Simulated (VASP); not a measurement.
# EuH: results and run times by method

The system is a periodic cell of composition EuH. A run at the r²SCAN level (2 atoms, 3×3×3 k mesh) needed 2.2 min in VASP, with 1 MPI rank on an Intel Xeon Platinum 8375C (Ice Lake). Every run below took under five minutes.

Cell: 2 atoms, space group P1, edges of 2.967, 2.812 and 2.871 Å, angles of 85.5°, 87.9° and 91.6°, 11.92 Å³ per atom. Single points with forces and stress, run with VASP 6.6.1. Settings: a 3×3×3 k mesh; no spin polarisation. Each one ran with 1 MPI rank on an Intel Xeon Platinum 8375C (Ice Lake).
- PBE (plane waves to 600 eV with PAW (Eu, H); also fields on a grid): 20 s; no gap, pressure 8.5 GPa, largest force 2.524 eV/Å
- r²SCAN (plane waves to 800 eV with PAW (Eu, H)): 2.2 min; no gap, pressure 5.4 GPa, largest force 2.496 eV/Å

No cost ratio is given, since the runs differ in settings. The forces show that the atoms are well away from equilibrium. The time of r²SCAN includes a first step with PBE, which took 26 s.

Each step of the r²SCAN run was launched with `mpirun -np 1 vasp_std > vasp.out`.

Times are wall-clock times, each measured once on a host shared with other jobs, which makes it rough. The 3×3×3 mesh is coarse, and a denser one would cost more. The results hold for the settings shown, and need not be converged.
